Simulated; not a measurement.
# W3N3 at 3 levels of theory: results, times and hardware

W3N3 has 6 atoms, and is taken here with a charge of +1 and with spin multiplicity 1. A run at the PBE0-D4/def2-TZVP level (213 basis functions) took 5.5 s, on 4 threads of an Arm Neoverse V1. Every run below took under ten seconds.

Neighbour distances: W–W 2.52 to 2.58 Å, W–N 1.84 to 1.94 Å. Single points, computed with an electronic-structure code. Settings: def2-TZVP (213 functions); no search from other starts; core potential. Hardware for each run: 4 threads of an Arm Neoverse V1.
- PBE-D4 (started from an earlier run): 3.7 s; energy −365.32619 hartree, HOMO–LUMO gap 0.79 eV
- r²SCAN-D4 (started from an earlier run): 8.5 s; energy −365.35228 hartree, HOMO–LUMO gap 1.03 eV
- PBE0-D4: 5.5 s; energy −365.08589 hartree, HOMO–LUMO gap 2.36 eV

No ratio to PBE-D4 is drawn for r²SCAN-D4 or PBE0-D4, because of different settings or a start from an earlier run.

The PBE0-D4 run was launched with `dft run in.yaml --threads 4 --pin off --events-out ev --progress --plain --max-ram 4787MiB`.

Times are wall-clock times, each measured once on a shared host, where other jobs can slow it. The program was a development build of December 2026, and later builds may differ in speed. Results belong to these settings; their convergence is not shown here.
